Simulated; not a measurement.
The cost of calculations on C2H6Sn2

C2H6Sn2 has 10 atoms, and is taken here as neutral and with spin multiplicity 1. A run at the CCSD(T)/def2-SVP level (110 basis functions) needed 20 s, on 2 threads of an Intel Xeon at 2.7 GHz.

Neighbour distances: Sn–Sn 2.97 Å, Sn–C 2.22 to 2.41 Å, Sn–H 1.98 to 2.05 Å, C–H 1.10 to 1.11 Å. Single points, run with an electronic-structure code. Settings: core potential. Each one ran with 2 threads of an Intel Xeon at 2.7 GHz.

Method   Basis                       Energy (hartree)  Correlation energy (hartree)  HOMO–LUMO gap (eV)  Dipole (D)  Wall time  Notes
PBE0     def2-TZVPD (240 functions)  −508.34092        –                             4.08                0.72        11 s       also forces
MP2      def2-TZVPP (246 functions)  −506.92101        −1.00976                      –                   –           12 s       10 frozen orbitals
CCSD(T)  def2-SVP (110 functions)    −506.37820        −0.57259                      –                   –           20 s       10 frozen orbitals

No ratio to PBE0/def2-TZVPD is drawn for MP2/def2-TZVPP or CCSD(T)/def2-SVP, since the runs differ in settings.

The CCSD(T)/def2-SVP run was launched with:
    dft run input.yaml --threads 2 --pin off --max-ram 4350MiB --events-out events.jsonl --progress --plain --runs-dir runs

Times are wall-clock times, each measured once on a host shared with other jobs, which makes it rough. The times of the program are those of a development build of December 2026. Unless noted, its times include a search for a lower state from other starts. Results belong to these settings; their convergence is not shown here.
